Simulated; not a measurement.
Li5Al2: results and run times by method

Li5Al2 has 7 atoms, and is taken here with a charge of −1 and with spin multiplicity 1. A run at the PBE0-D4/def2-TZVPD level (171 basis functions) took 2.4 s, on 4 threads of an Intel Xeon Platinum 8488C (Sapphire Rapids), building on an earlier run.

Neighbour distances: Al–Al 2.58 Å, Li–Al 2.60 to 2.88 Å, Li–Li 3.14 to 3.15 Å. Single points, run with an electronic-structure code. Settings: def2-TZVPD (171 functions); no search from other starts; started from an earlier run. Each run used 4 threads of an Intel Xeon Platinum 8488C (Sapphire Rapids).

Method   Energy (hartree)  HOMO–LUMO gap (eV)  Wall time
PBE-D4   −522.13547        0.08                1.4 s
PBE0-D4  −522.18609        0.86                2.4 s

No ratio is drawn from the two times, because of a start from an earlier run. The highest filled level lies above zero in at least one run, where the extra charge is then held only by the finite basis.

The PBE0-D4 run was launched with:
    dft run in.yaml --threads 4 --pin off --events-out ev --progress --plain --max-ram 3916MiB

Times are wall-clock times, each measured once on a host shared with other jobs, which makes it rough. The program was a development build of December 2026, and later builds may differ in speed. The results hold for the settings shown, and need not be converged.
